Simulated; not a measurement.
# LiSiNH at 2 levels of theory: results, times and hardware

LiSiNH (SMILES [Li][N]=[SiH]) has 4 atoms, and is taken here as neutral and with spin multiplicity 2. A run at the CCSD(T)/def2-TZVPP level (106 basis functions) finished in 77 s, on 1 thread of an Intel Xeon at 2.5 GHz (Skylake/Cascade Lake). Every run below took under five minutes.

Neighbour distances: Si–N 1.62 Å, Li–N 1.74 Å, Si–H 1.55 Å. Single points, run with an electronic-structure code. Settings: unrestricted. Each run used 1 thread of an Intel Xeon at 2.5 GHz (Skylake/Cascade Lake).
- PBE0 (def2-TZVPD, 106 functions; also forces): 9.3 s; energy −352.13834 hartree, dipole 6.13 D
- CCSD(T) (def2-TZVPP, 106 functions; 6 frozen orbitals): 77 s; energy −351.77524 hartree, correlation energy −0.37649 hartree

No cost ratio is given, since the runs differ in settings. The T1 diagnostic reaches 0.064, so coupled cluster is less dependable here than usual. A busy host probably lengthened the run of CCSD(T)/def2-TZVPP.

The CCSD(T)/def2-TZVPP run was launched with `dft run input.yaml --threads 1 --pin off --max-ram 2610MiB --events-out events.jsonl --progress --plain --runs-dir runs`.

Times are wall-clock times, each measured once on a shared host, where other jobs can slow it. The times of the program are those of a development build of December 2026. Unless noted, its times include a search for a lower state from other starts. The results hold for the settings shown, and need not be converged.
